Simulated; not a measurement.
# How long does HSE06 take for SnSi?

The system is a crystal of composition SnSi. A run at the HSE06 level (4 atoms, 4×4×2 k mesh) needed 22 s, on 4 threads of an Arm Neoverse V1. Every run below took under a minute.

Cell: 4 atoms, space group Pmma, edges of 4.188, 4.261 and 6.049 Å, angles of 90°, 26.99 Å³ per atom. Single points with forces and stress, computed with an electronic-structure code. Settings: no spin polarisation.

| Method | Basis | k mesh | Gap (eV) | Pressure (GPa) | Largest force (eV/Å) | Wall time | Hardware | Notes |
| --- | --- | --- | --- | --- | --- | --- | --- | --- |
| PBE | PAW, 420 eV | 6×6×4 | none | 1.6 | 0.122 | 5.0 s | 2 threads, Arm Neoverse V1 | also bands on a path |
| r²SCAN | PAW, 500 eV | 4×4×4 | 0.05 | 0.0 | 0.056 | 4.2 s | 4 threads, Arm Neoverse V1 |  |
| HSE06 | PAW, 420 eV | 4×4×2 | 0.19 | −0.3 | 0.041 | 22 s | 4 threads, Arm Neoverse V1 |  |

No ratio to PBE is drawn for r²SCAN or HSE06, since the runs differ in hardware and settings.

The HSE06 run was launched with `dft run input.yaml --threads 4 --pin off --max-ram 3686MiB --backend cpu --events-out ev --progress --plain --runs-dir out`.

Each time is the wall time of a single run on a shared host, where other jobs can slow it. The times of the program are those of a development build of December 2026. Gaps are read on the k mesh, which can miss the band edges. Results belong to these settings; their convergence is not shown here.
